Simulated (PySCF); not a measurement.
# CH14Si5: results and run times by method

CH14Si5 (SMILES C[SiH2][Si]([SiH3])([SiH3])[SiH3]) has 20 atoms, and is taken here as neutral and with spin multiplicity 1. A TDDFT calculation at the B3LYP/def2-SVPD level (252 basis functions) needed 33 s in PySCF, on 1 thread of an AMD EPYC 9R14 (Zen 4). Every run below took under a minute.

Neighbour distances: Si–Si 2.34 Å, Si–C 1.88 Å, Si–H 1.50 Å, C–H 1.10 Å. TDDFT calculation with polarisability, computed with PySCF 2.14.0 (with in-house routines). Settings: def2-SVPD (252 functions); density fitting; continuum solvent, chloroform. B3LYP (6 singlets) took 33 s on 1 thread of an AMD EPYC 9R14 (Zen 4). Result: lowest singlet excitation 6.21 eV, HOMO–LUMO gap 7.09 eV.

The geometry is the same as above. NMR calculation, run with PySCF 2.14.0 (with in-house routines). Settings: pcSseg-1 (207 functions); density fitting; continuum solvent, tetrahydrofuran. PBE0 took 24 s on 1 thread of an AMD EPYC 9R14 (Zen 4). Result: mean C shielding 193.7 ppm, mean H shielding 28.21 ppm, HOMO–LUMO gap 7.61 eV.

Times are wall-clock times, each measured once on a host shared with other jobs, which makes it rough. The results hold for the settings shown, and need not be converged.
